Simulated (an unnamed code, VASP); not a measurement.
# PtSn2 at 8 levels of theory: results, times and hardware

The system is a crystal of composition PtSn2. A run at the B3LYP level (3 atoms, 4×4×4 k mesh) finished in 25 s in the unnamed code, on 2 threads of an Arm Neoverse N1.

Cell: 3 atoms, space group Fm-3m, edges of 4.543 Å, angles of 60°, 22.10 Å³ per atom. Single points with forces and stress, run with the unnamed code. Settings: no spin polarisation.

| Method | Basis | k mesh | Gap (eV) | Pressure (GPa) | Wall time | Hardware | Notes |
| --- | --- | --- | --- | --- | --- | --- | --- |
| PBE | PAW, 420 eV | 7×7×7 | none | 6.5 | 5.7 s | 1 thread, Intel Xeon at 2.3 GHz | also bands on a path |
| PBEsol | PAW, 420 eV | 7×7×7 | none | 1.7 | 5.9 s | 1 thread, Intel Xeon at 2.3 GHz | also bands on a path |
| r²SCAN | PAW, 500 eV | 7×7×7 | none | 3.2 | 10 s | 1 thread, Intel Xeon at 2.3 GHz | also bands on a path |
| HF | PAW, 420 eV | 4×4×4 | none | 7.0 | 23 s | 2 threads, Arm Neoverse V1 |  |
| B3LYP | PAW, 420 eV | 4×4×4 | none | 8.6 | 25 s | 2 threads, Arm Neoverse N1 | also fields on a grid |
| HSE06 | PAW, 420 eV | 4×4×4 | none | 2.6 | 5.1 min | 2 threads, Arm Neoverse N1 | also bands on a path |
| PBE0 | PAW, 420 eV | 4×4×4 | none | 2.4 | 34 s | 2 threads, Intel Xeon Platinum 8259CL (Cascade Lake) |  |

No ratio to PBE is drawn for the higher levels, since the runs differ in hardware or settings.

The starting cell is the same as above. Relaxations of cell and atoms, run with VASP 6.6.1. Settings: no spin polarisation. Each one ran with 1 MPI rank on an Intel Xeon Platinum 8488C (Sapphire Rapids).

| Method | Basis | k mesh | Relaxed volume (Å³/atom) | Gap (eV) |
| --- | --- | --- | --- | --- |
| revPBE-D4 | PAW (Pt, Sn_d), 500 eV | 7×7×7 | 22.54 | none |
| r²SCAN | PAW (Pt, Sn_d), 600 eV | 6×6×6 | 22.65 | none |

The B3LYP run was launched with `dft run input.yaml --threads 2 --pin off --max-ram 5632MiB --backend cpu --events-out ev --progress --plain --runs-dir out`.

Times are wall-clock times, each measured once on a shared host, where other jobs can slow it. The times of the unnamed code are those of a development build of December 2026. Results belong to these settings; their convergence is not shown here.
